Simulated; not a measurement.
# How long does HSE06 take for MgSi11O24?

The system is a supercell of composition MgSi11O24 with a charge of −1 per cell. A run at the HSE06 level (36 atoms, 1×1×1 shifted k mesh) took 51 s, on one NVIDIA H100 GPU and 2 threads of an AMD EPYC 7R13 (Zen 3), building on an earlier run. Every run below took under a minute.

Cell: 36 atoms, edges of 7.453, 7.453 and 10.037 Å, angles of 70.3°, 70.3° and 71.3°, 13.35 Å³ per atom. Single points with forces, run with an electronic-structure code. Settings: a 1×1×1 shifted k mesh; spin-polarised; total moment held. Each one ran with one NVIDIA H100 GPU and 2 threads of an AMD EPYC 7R13 (Zen 3).
- PBE (plane waves to 550 eV with PAW): 14 s; gap 0.12 eV, largest force 0.024 eV/Å, net moment 1.00 μB
- r²SCAN (plane waves to 500 eV with PAW): 25 s; gap 0.17 eV, largest force 0.445 eV/Å, net moment 1.00 μB
- HSE06 (plane waves to 420 eV with PAW; started from an earlier run; also populations, field gradients and analysis of states): 51 s; gap 0.64 eV, largest force 0.645 eV/Å, net moment 1.00 μB

No ratio to PBE is drawn for r²SCAN or HSE06, since the runs differ in settings. At one k point in this cell, the results of HSE06 may be off.

Each time is the wall time of a single run on a shared host, where other jobs can slow it. Other jobs may have used the GPU too. The times of the program are those of a development build of December 2026. With spin, its times can include a search for a lower state. Gaps lie between the cell's highest filled and lowest empty level on the k mesh. The 1×1×1 mesh is coarse, and a denser one would cost more. The results hold for the settings shown, and need not be converged.
